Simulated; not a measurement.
Timings for SrSiN2: PBE, HSE06 and more

The system is a crystal of composition SrSiN2. A run at the HSE06 level (8 atoms, 6×4×2 k mesh) took 44 s, on one NVIDIA H100 GPU and 2 threads of an AMD EPYC 7R13 (Zen 3). Every run below took under a minute.

Cell: 8 atoms, space group Pmmn, edges of 2.836, 5.147 and 6.723 Å, angles of 90°, 12.27 Å³ per atom. Single points with forces, stress and bands on a path, computed with an electronic-structure code. Settings: no spin polarisation.

Method  Basis        k mesh  Gap (eV)  Pressure (GPa)  Largest force (eV/Å)  Wall time  Hardware                                            Notes
PBE     PAW, 420 eV  10×6×4  1.30      3.2             0.219                 8.5 s      2 threads, AMD EPYC 7R13 (Zen 3)
r²SCAN  PAW, 500 eV  10×6×4  1.61      0.0             0.002                 13 s       2 threads, AMD EPYC 7R13 (Zen 3)
HSE06   PAW, 420 eV  6×4×2   2.16      −2.1            0.107                 44 s       1 × NVIDIA H100 + 2 threads, AMD EPYC 7R13 (Zen 3)  also fields on a grid
PBE0    PAW, 420 eV  6×4×2   2.85      −2.1            0.115                 55 s       1 × NVIDIA H100 + 2 threads, AMD EPYC 7R13 (Zen 3)  also fields on a grid

No ratio to PBE is drawn for r²SCAN, HSE06 or PBE0, since the runs differ in hardware or settings.

Starting cell: 8 atoms, space group Pmmn, edges of 2.862, 5.188 and 6.749 Å, angles of 90°, 12.53 Å³ per atom. Relaxation of cell and atoms, run with an electronic-structure code. Settings: plane waves to 500 eV with PAW; an 8×4×4 k mesh; no spin polarisation. r²SCAN took 39 s on 2 threads of an AMD EPYC 7R13 (Zen 3). Result: relaxed volume 12.27 Å³/atom, gap 1.61 eV.

The r²SCAN (relaxation) run was launched with:
    dft run input.yaml --threads 2 --pin off --max-ram 18432MiB --backend cpu --events-out ev --progress --plain --runs-dir out

Each time is the wall time of a single run on a host shared with other jobs, which makes it rough. Other jobs may have used the GPU too. The program was a development build of December 2026, and later builds may differ in speed. Gaps are read on the k mesh, which can miss the band edges. Results belong to these settings; their convergence is not shown here.
